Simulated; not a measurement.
# The cost of calculations on Sn3

Sn3 has 3 atoms, and is taken here with a charge of +1 and with spin multiplicity 2. A run at the CCSD(T)/def2-SVP level (78 basis functions) finished in 9.5 s, on 4 threads of an Arm Neoverse V1, building on an earlier run. Every run below took under a minute.

Neighbour distances: Sn–Sn 2.82 Å. Single points, computed with an electronic-structure code. Settings: unrestricted; no search from other starts. Each run used 4 threads of an Arm Neoverse V1.

| Method | Basis | Energy (hartree) | Correlation energy (hartree) | Wall time | Notes |
| --- | --- | --- | --- | --- | --- |
| PBE-D4 | def2-TZVP (150 functions) | −642.70154 | – | 2.9 s | core potential; started from an earlier run |
| revPBE-D4 | def2-TZVP (150 functions) | −642.85248 | – | 3.3 s | core potential; started from an earlier run |
| r²SCAN-D4 | def2-TZVP (150 functions) | −642.92427 | – | 31 s | core potential; started from an earlier run |
| HF | STO-3G (81 functions) | −17889.70245 | – | 9.0 s |  |
| HSE06-D4 | def2-TZVP (150 functions) | −642.70571 | – | 11 s | core potential; started from an earlier run |
| PBE0-D4 | def2-TZVP (150 functions) | −642.70819 | – | 10 s | core potential; started from an earlier run |
| ωB97M-V | def2-TZVP (150 functions) | −642.52865 | – | 56 s | core potential; started from an earlier run; also forces |
| B2PLYP | def2-TZVP (150 functions) | −642.06556 | – | 23 s | 12 frozen orbitals; core potential; started from an earlier run |
| MP2 | def2-TZVP (150 functions) | −640.71356 | −0.85185 | 7.0 s | 12 frozen orbitals; core potential; started from an earlier run |
| RPA@PBE | def2-TZVP (150 functions) | −641.00774 | −1.20519 | 7.0 s | 12 frozen orbitals; core potential; started from an earlier run |
| CCSD(T) | def2-SVP (78 functions) | −640.12878 | −0.28606 | 9.5 s | 12 frozen orbitals; core potential; started from an earlier run |

No ratio to PBE-D4/def2-TZVP is drawn for the higher levels, because of different settings or a start from an earlier run. ⟨S²⟩ of the unrestricted determinant reaches 1.95, against 0.75 for a pure spin state. The T1 diagnostic reaches 0.059, so coupled cluster is less dependable here than usual.

The CCSD(T)/def2-SVP run was launched with `dft run in.yaml --threads 4 --pin off --events-out ev --progress --plain --max-ram 3916MiB`.

Each time is the wall time of a single run on a host shared with other jobs, which makes it rough. The program was a development build of December 2026, and later builds may differ in speed. Results belong to these settings; their convergence is not shown here.
